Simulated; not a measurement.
C5H5BClN at 2 levels of theory: results, times and hardware

C5H5BClN (SMILES Bc1cc(Cl)ccn1) has 13 atoms, and is taken here as neutral and with spin multiplicity 1. A run at the r²SCAN-D4/def2-SVP level (141 basis functions) took 1.8 s, on 2 threads of an Intel Xeon 6975P-C (Granite Rapids).

Neighbour distances include: C–Cl 1.73 Å, C–N 1.31 to 1.34 Å, C–C 1.38 to 1.40 Å, B–C 1.56 Å. Single points, run with an electronic-structure code. Each one ran with 2 threads of an Intel Xeon 6975P-C (Granite Rapids).

Method     Basis                     Energy (hartree)  HOMO–LUMO gap (eV)  Wall time  Notes
r²SCAN-D4  def2-SVP (141 functions)  −732.77483        3.00                1.8 s      no search from other starts
HF         STO-3G (49 functions)     −722.58515        –                   0.26 s

No cost ratio is given, since the runs differ in settings.

The r²SCAN-D4/def2-SVP run was launched with:
    dft run input.yaml --threads 2 --pin off --max-ram 5220MiB --events-out events.jsonl --progress --plain --runs-dir runs

Each time is the wall time of a single run on a host shared with other jobs, which makes it rough. The program was a development build of December 2026, and later builds may differ in speed. Unless noted, its times include a search for a lower state from other starts. The results hold for the settings shown, and need not be converged.
